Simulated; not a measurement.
# C5H5BF3N at 2 levels of theory: results, times and hardware

C5H5BF3N (SMILES Bc1cccn1C(F)(F)F) has 15 atoms, and is taken here as neutral and with spin multiplicity 1. A run at the r²SCAN-D4/def2-SVP level (165 basis functions) needed 9.0 s, on 2 threads of an Intel Xeon at 2.5 GHz (Skylake/Cascade Lake). Every run below took under ten seconds.

Neighbour distances include: C–F 1.34 Å, C–N 1.37 to 1.40 Å, C–C 1.37 to 1.40 Å, B–C 1.52 Å. Single points, run with an electronic-structure code. Each run used 2 threads of an Intel Xeon at 2.5 GHz (Skylake/Cascade Lake).

| Method | Basis | Energy (hartree) | HOMO–LUMO gap (eV) | Wall time | Notes |
| --- | --- | --- | --- | --- | --- |
| r²SCAN-D4 | def2-SVP (165 functions) | −571.95333 | 3.95 | 9.0 s | no search from other starts |
| HF | STO-3G (55 functions) | −562.15131 | – | 2.1 s |  |

No ratio is drawn from the two times, since the runs differ in settings.

The r²SCAN-D4/def2-SVP run was launched with `dft run input.yaml --threads 2 --pin off --max-ram 5220MiB --events-out events.jsonl --progress --plain --runs-dir runs`.

Times are wall-clock times, each measured once on a shared host, where other jobs can slow it. The program was a development build of December 2026, and later builds may differ in speed. Unless noted, its times include a search for a lower state from other starts. The results hold for the settings shown, and need not be converged.
